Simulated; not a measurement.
# AlSnSiNH2 at 2 levels of theory: results, times and hardware

AlSnSiNH2 has 6 atoms, and is taken here as neutral and with spin multiplicity 1. A run at the r²SCAN-D4/def2-SVP level (86 basis functions) finished in 6.3 s, on 1 thread of an AMD EPYC (Zen 3).

Neighbour distances include: Sn–Si 2.54 Å, Sn–N 2.18 Å, Si–N 1.75 Å, Al–N 1.78 Å. Single points, run with an electronic-structure code. Each run used 1 thread of an AMD EPYC (Zen 3).

| Method | Basis | Energy (hartree) | HOMO–LUMO gap (eV) | Wall time | Notes |
| --- | --- | --- | --- | --- | --- |
| r²SCAN-D4 | def2-SVP (86 functions) | −801.95773 | 0.88 | 6.3 s | no search from other starts; core potential |
| HF | STO-3G (52 functions) | −6542.77725 | – | 2.4 s |  |

No ratio is drawn from the two times, since the runs differ in settings.

The r²SCAN-D4/def2-SVP run was launched with `dft run input.yaml --threads 1 --pin off --max-ram 2610MiB --events-out events.jsonl --progress --plain --runs-dir runs`.

Times are wall-clock times, each measured once on a host shared with other jobs, which makes it rough. The program was a development build of December 2026, and later builds may differ in speed. Unless noted, its times include a search for a lower state from other starts. Results belong to these settings; their convergence is not shown here.
